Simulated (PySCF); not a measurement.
Timings for CH5GeNO2: B97-2, PBE0 and more

CH5GeNO2 (SMILES [NH2][GeH2][C](=O)O) has 10 atoms, and is taken here as neutral and with spin multiplicity 1. An NMR calculation at the PBE0/pcSseg-2 level (277 basis functions) needed 68 s in PySCF, on 1 thread of an Arm Neoverse N1.

Neighbour distances include: Ge–N 1.83 Å, Ge–C 2.00 Å, C–O 1.20 to 1.34 Å, Ge–H 1.53 to 1.54 Å. NMR calculations, computed with PySCF 2.14.0 (with in-house routines). Settings: pcSseg-2 (277 functions); density fitting. Each one ran with 1 thread of an Arm Neoverse N1.

Method    Mean C shielding (ppm)  Mean H shielding (ppm)  HOMO–LUMO gap (eV)  Wall time
B97-2     −4.3                    28.18                   6.18                69 s
PBE0      −7.2                    28.04                   6.48                68 s
mPW1PW91  −8.1                    28.09                   6.51                68 s

Times are wall-clock times, each measured once on a shared host, where other jobs can slow it. The results hold for the settings shown, and need not be converged.
